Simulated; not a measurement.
# C2NaOTe: results and run times by method

C2NaOTe has 5 atoms, and is taken here with a charge of −1 and with spin multiplicity 3, which need not be its ground state. A run at the r²SCAN-D4/def2-SVPD level (116 basis functions) needed 5.7 s, on 2 threads of an Arm Neoverse V1.

Neighbour distances: C–Te 2.01 Å, C–O 1.23 Å, C–C 1.24 Å. No bond of normal length joins C2OTe and Na, which come within 3.32 Å. Single points, computed with an electronic-structure code. Settings: unrestricted. Hardware for each run: 2 threads of an Arm Neoverse V1.

| Method | Basis | Energy (hartree) | Wall time | Notes |
| --- | --- | --- | --- | --- |
| r²SCAN-D4 | def2-SVPD (116 functions) | −581.57602 | 5.7 s | no search from other starts; core potential |
| HF | STO-3G (51 functions) | −6855.28493 | 3.3 s |  |

No ratio is drawn from the two times, since the runs differ in settings. ⟨S²⟩ of the unrestricted determinant reaches 2.28, against 2.00 for a pure spin state.

The r²SCAN-D4/def2-SVPD run was launched with `dft run input.yaml --threads 2 --pin off --max-ram 4350MiB --events-out events.jsonl --progress --plain --runs-dir runs`.

Times are wall-clock times, each measured once on a host shared with other jobs, which makes it rough. The times of the program are those of a development build of December 2026. Unless noted, its times include a search for a lower state from other starts. Results belong to these settings; their convergence is not shown here.
